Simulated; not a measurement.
# SnC126: results and run times by method

The system is a supercell of composition SnC126. A run at the HSE06 level (127 atoms, 1×1×1 shifted k mesh) finished in 67 s, on one NVIDIA H100 GPU and 5 threads of an AMD EPYC 7R13 (Zen 3), building on an earlier run. Every run below took under five minutes.

Cell: 127 atoms, edges of 10.102 Å, angles of 60°, 5.74 Å³ per atom. Single points with forces, run with an electronic-structure code. Settings: spin-polarised; total moment held. Hardware for each run: one NVIDIA H100 GPU and 5 threads of an AMD EPYC 7R13 (Zen 3).
- PBE (plane waves to 420 eV with PAW (an earlier set); 2×2×2 shifted mesh; started from an earlier run; also populations, field gradients and analysis of states): 33 s; no gap, largest force 0.195 eV/Å, net moment 2.00 μB
- r²SCAN (plane waves to 500 eV with PAW (an earlier set); 2×2×2 shifted mesh): 15 s; gap 0.26 eV, largest force 0.380 eV/Å, net moment 2.00 μB
- HSE06 (plane waves to 420 eV with PAW (an earlier set); 1×1×1 shifted mesh; started from an earlier run; also populations, field gradients and analysis of states): 67 s; largest force 0.121 eV/Å

No ratio to PBE is drawn for r²SCAN or HSE06, since the runs differ in settings. At one k point in this cell, the results of HSE06 may be off.

Each time is the wall time of a single run on a shared host, where other jobs can slow it. Other jobs may have used the GPU too. The times of the program are those of a development build of December 2026. With spin, its times can include a search for a lower state. Gaps lie between the cell's highest filled and lowest empty level on the k mesh. The 1×1×1 mesh is coarse, and a denser one would cost more. The results hold for the settings shown, and need not be converged.
